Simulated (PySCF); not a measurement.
# C6H6BrF: results and run times by method

C6H6BrF (SMILES FC1=CC(Br)C=CC1) has 14 atoms, and is taken here as neutral and with spin multiplicity 1. An NMR calculation at the PBE0/pcSseg-1 level (190 basis functions) needed 1.9 min in PySCF, on 1 thread of an Intel Xeon at 2.5 GHz.

Neighbour distances: C–Br 2.05 Å, C–F 1.35 Å, C–C 1.33 to 1.49 Å, C–H 1.08 to 1.10 Å. NMR calculations, run with PySCF 2.14.0 (with in-house routines). Settings: density fitting. Each run used 1 thread of an Intel Xeon at 2.5 GHz.
- PBE0 (pcSseg-1, 190 functions; also field gradients and fields on a grid): 1.9 min; mean C shielding 77.8 ppm, mean H shielding 26.62 ppm, HOMO–LUMO gap 5.98 eV
- WP04 (cc-pVDZ, 155 functions; continuum solvent, acetone): 61 s; mean C shielding 84.2 ppm, mean H shielding 27.02 ppm, HOMO–LUMO gap 5.01 eV

No cost ratio is given, since the runs differ in settings.

Each time is the wall time of a single run on a host shared with other jobs, which makes it rough. Results belong to these settings; their convergence is not shown here.
